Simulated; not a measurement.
How long does RPA@PBE take for Ru3Pt?

Ru3Pt has 4 atoms, and is taken here as neutral and with spin multiplicity 3, which need not be its ground state. A run at the RPA@PBE/def2-TZVP level (160 basis functions) needed 24 s, on 4 threads of an Arm Neoverse N1, building on an earlier run. Every run below took under five minutes.

Neighbour distances: Ru–Pt 2.45 to 3.51 Å, Ru–Ru 2.20 to 2.51 Å. Single points, computed with an electronic-structure code. Settings: def2-TZVP (160 functions); unrestricted; no search from other starts; core potential; started from an earlier run.

Method      Energy (hartree)  Correlation energy (hartree)  Wall time  Hardware                    Notes
PBE-D4      −404.17953        –                             12 s       2 threads, Arm Neoverse V2
revPBE-D4   −404.32935        –                             16 s       2 threads, Arm Neoverse V2
r²SCAN-D4   −404.18426        –                             62 s       2 threads, Arm Neoverse V2
HF          −400.67432        –                             50 s       2 threads, Arm Neoverse V2
PBE0-D4     −403.92562        –                             38 s       2 threads, Arm Neoverse V2
r²SCAN0-D4  −403.90692        –                             99 s       2 threads, Arm Neoverse V2
r²SCANh-D4  −404.06928        –                             86 s       2 threads, Arm Neoverse V2
MP2         −402.38384        −1.70952                      71 s       4 threads, Arm Neoverse N1  no frozen orbitals
RPA@PBE     −403.03152        −2.73760                      24 s       4 threads, Arm Neoverse N1  no frozen orbitals

No ratio to PBE-D4 is drawn for the higher levels, because of different hardware or a start from an earlier run. ⟨S²⟩ of the unrestricted determinant reaches 6.60, against 2.00 for a pure spin state.

The RPA@PBE run was launched with:
    dft run in.yaml --threads 4 --pin off --events-out ev --progress --plain --max-ram 3916MiB

Each time is the wall time of a single run on a shared host, where other jobs can slow it. The times of the program are those of a development build of December 2026. Results belong to these settings; their convergence is not shown here.
